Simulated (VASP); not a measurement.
# What LDA and r²SCAN cost for Rb2KLaCl6

The system is a crystal of composition Rb2KLaCl6. A run at the r²SCAN level (10 atoms, 3×3×3 k mesh) needed 10 min in VASP, with 1 MPI rank on an Intel Xeon Platinum 8259CL (Cascade Lake).

Cell: 10 atoms, space group Fm-3m, edges of 8.166 Å, angles of 60°, 38.51 Å³ per atom. Single points with forces and stress, computed with VASP 6.6.1. Settings: a 3×3×3 k mesh; no spin polarisation.

| Method | Basis | Gap (eV) | Pressure (GPa) | Largest force (eV/Å) | Wall time | Hardware |
| --- | --- | --- | --- | --- | --- | --- |
| LDA | PAW (Cl, K_sv, La, Rb_sv), 500 eV | 4.26 | −2.1 | 0.137 | 2.1 min | 1 MPI rank, Intel Xeon Platinum 8375C (Ice Lake) |
| r²SCAN | PAW (Cl, K_sv, La, Rb_sv), 520 eV | 5.34 | −0.5 | 0.045 | 10 min | 1 MPI rank, Intel Xeon Platinum 8259CL (Cascade Lake) |

No cost ratio is given, since the runs differ in hardware and settings. The time of r²SCAN includes a first step with PBE, which took 1.9 min.

Each step of the r²SCAN run was launched with `mpirun -np 1 vasp_std > vasp.out`.

Each time is the wall time of a single run on a shared host, where other jobs can slow it. Gaps are read on the k mesh, which can miss the band edges. Results belong to these settings; their convergence is not shown here.
